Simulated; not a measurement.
# GaAlH3Br at 2 levels of theory: results, times and hardware

GaAlH3Br (SMILES [AlH+][GaH2-][Br]) has 6 atoms, and is taken here as neutral and with spin multiplicity 1. A run at the r²SCAN-D4/def2-SVP level (97 basis functions) took 1.5 s, on 2 threads of an Arm Neoverse V2.

Neighbour distances: Ga–Br 2.28 Å, Ga–Al 2.52 Å, Ga–H 1.58 Å, Al–H 1.57 Å. Single points, computed with an electronic-structure code. Hardware for each run: 2 threads of an Arm Neoverse V2.
- r²SCAN-D4 (def2-SVP, 97 functions; no search from other starts): 1.5 s; energy −4742.55769 hartree
- HF (STO-3G, 48 functions): 0.22 s; energy −4686.33767 hartree

No ratio is drawn from the two times, since the runs differ in settings.

The r²SCAN-D4/def2-SVP run was launched with `dft run input.yaml --threads 2 --pin off --max-ram 4350MiB --events-out events.jsonl --progress --plain --runs-dir runs`.

Times are wall-clock times, each measured once on a host shared with other jobs, which makes it rough. The times of the program are those of a development build of December 2026. Unless noted, its times include a search for a lower state from other starts. The results hold for the settings shown, and need not be converged.
